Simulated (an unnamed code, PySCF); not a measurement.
# The cost of calculations on C4H4B2ClF

C4H4B2ClF (SMILES C#CC(=C)B(F)BCl) has 12 atoms, and is taken here as neutral and with spin multiplicity 1. An NMR calculation at the PBE0/pcSseg-1 level (163 basis functions) finished in PySCF.

Neighbour distances include: B–Cl 1.70 Å, B–F 1.33 Å, C–C 1.20 to 1.42 Å, B–C 1.58 Å. Single points, computed with the unnamed code. Hardware for each run: 4 threads of an Arm Neoverse V1.

| Method | Basis | Energy (hartree) | Wall time | Notes |
| --- | --- | --- | --- | --- |
| r²SCAN-D4 | def2-SVP (136 functions) | −763.98156 | 1.9 s | no search from other starts |
| HF | STO-3G (48 functions) | −753.26958 | 0.20 s |  |

No ratio is drawn from the two times, since the runs differ in settings.

Neighbour distances include: B–Cl 1.70 Å, B–F 1.33 Å, C–C 1.20 to 1.42 Å, B–C 1.58 Å. NMR calculation with field gradients, run with PySCF 2.14.0 (with in-house routines). Settings: pcSseg-1 (163 functions); density fitting; PBE0. Result: mean C shielding 68.6 ppm, mean H shielding 25.48 ppm, HOMO–LUMO gap 5.24 eV.

A busy host probably lengthened the run of PBE0.

The r²SCAN-D4/def2-SVP run was launched with `dft run input.yaml --threads 4 --pin off --max-ram 7830MiB --events-out events.jsonl --progress --plain --runs-dir runs`.

Times are wall-clock times, each measured once on a shared host, where other jobs can slow it. The times of the unnamed code are those of a development build of December 2026. Unless noted, its times include a search for a lower state from other starts. Results belong to these settings; their convergence is not shown here.
